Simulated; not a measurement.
# The cost of calculations on CH3ClIn

CH3ClIn has 6 atoms, and is taken here with a charge of +1 and with spin multiplicity 1. A run at the CCSD(T)/def2-TZVPP level (165 basis functions) needed 12 s, on 2 threads of an AMD EPYC 9R45 (Zen 5).

Neighbour distances include: In–C 1.99 Å, C–Cl 1.69 Å, In–H 1.66 Å, Cl–H 1.33 Å. Single points, computed with an electronic-structure code. Settings: def2-TZVPP (165 functions); core potential. Each one ran with 2 threads of an AMD EPYC 9R45 (Zen 5).
- PBE-D4: 0.65 s; energy −689.64087 hartree
- r²SCAN-D4: 1.1 s; energy −689.88717 hartree
- B3LYP-D4: 0.95 s; energy −689.96105 hartree
- PBE0-D4: 0.90 s; energy −689.67492 hartree, HOMO–LUMO gap 4.39 eV
- ωB97M-V: 2.6 s; energy −689.76870 hartree
- CCSD(T) (10 frozen orbitals): 12 s; energy −688.64247 hartree, correlation energy −0.68738 hartree

At the same numerical settings on the same kind of machine, ωB97M-V took about 2.3 times as long as r²SCAN-D4, and CCSD(T) about 10 times. No ratio to r²SCAN-D4 is drawn for B3LYP-D4 or PBE0-D4, because of a very short run.

The CCSD(T) run was launched with `dft run in.yaml --threads 2 --pin off --events-out ev --progress --plain --max-ram 4352MiB`.

Each time is the wall time of a single run on a shared host, where other jobs can slow it. The times of the program are those of a development build of December 2026. Unless noted, its times include a search for a lower state from other starts. The results hold for the settings shown, and need not be converged.
